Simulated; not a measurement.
# How long does CCSD(T) take for FeNH?

FeNH has 3 atoms, and is taken here as neutral and with spin multiplicity 3, which need not be its ground state. A run at the CCSD(T)/def2-SVP level (50 basis functions) took 49 s, on 1 thread of an Arm Neoverse V2.

Neighbour distances: Fe–N 1.55 Å, N–H 1.02 Å. Single points, run with an electronic-structure code. Settings: unrestricted. Each run used 1 thread of an Arm Neoverse V2.

| Method | Basis | Energy (hartree) | Correlation energy (hartree) | Wall time | Notes |
| --- | --- | --- | --- | --- | --- |
| PBE | def2-SVP (50 functions) | −1318.44022 | – | 16 s |  |
| r²SCAN | def2-SVP (50 functions) | −1318.67948 | – | 65 s |  |
| HF | def2-SVP (50 functions) | −1317.11387 | – | 7.0 s |  |
| B3LYP | def2-SVP (50 functions) | −1318.75502 | – | 20 s |  |
| PBE0 | def2-SVP (50 functions) | −1318.42665 | – | 31 s |  |
| ωB97M-V | def2-SVP (50 functions) | −1318.61910 | – | 99 s |  |
| PBE-QIDH | def2-SVP (50 functions) | −1318.10512 | – | 29 s | 10 frozen orbitals |
| MP2 | def2-mTZVP (55 functions) | −1325.16369 | −0.43637 | 7.5 s | 6 frozen orbitals; scalar-relativistic; also forces |
| RPA@PBE | def2-SVP (50 functions) | −1317.58599 | −0.66353 | 20 s | 10 frozen orbitals |
| CCSD(T) | def2-SVP (50 functions) | −1317.44043 | −0.32656 | 49 s | 10 frozen orbitals |

No ratio to PBE/def2-SVP is drawn for the higher levels, because of different settings or searches for a lower state. ⟨S²⟩ of the unrestricted determinant reaches 3.78, against 2.00 for a pure spin state. The T1 diagnostic reaches 0.091, so coupled cluster is less dependable here than usual.

The CCSD(T)/def2-SVP run was launched with `dft run in.yaml --threads 1 --pin off --events-out ev --progress --plain --max-ram 2393MiB`.

Times are wall-clock times, each measured once on a host shared with other jobs, which makes it rough. The program was a development build of December 2026, and later builds may differ in speed. Unless noted, its times include a search for a lower state from other starts. The results hold for the settings shown, and need not be converged.
